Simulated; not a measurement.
# CAlOSi: results and run times by method

CAlOSi has 4 atoms, and is taken here with a charge of +1 and with spin multiplicity 1. A run at the r²SCAN-D4/def2-SVP level (64 basis functions) needed 2.2 s, on 1 thread of an AMD EPYC 7R43 (Zen 3). Every run below took under ten seconds.

Neighbour distances: Si–O 1.58 Å, Al–C 1.90 Å, C–O 1.26 Å. Single points, computed with an electronic-structure code. Each one ran with 1 thread of an AMD EPYC 7R43 (Zen 3).

| Method | Basis | Energy (hartree) | Wall time | Notes |
| --- | --- | --- | --- | --- |
| r²SCAN-D4 | def2-SVP (64 functions) | −644.44642 | 2.2 s | no search from other starts |
| HF | STO-3G (28 functions) | −635.54256 | 0.44 s |  |

No cost ratio is given, since the runs differ in settings.

The r²SCAN-D4/def2-SVP run was launched with `dft run input.yaml --threads 1 --pin off --max-ram 2610MiB --events-out events.jsonl --progress --plain --runs-dir runs`.

Times are wall-clock times, each measured once on a shared host, where other jobs can slow it. The times of the program are those of a development build of December 2026. Unless noted, its times include a search for a lower state from other starts. The results hold for the settings shown, and need not be converged.
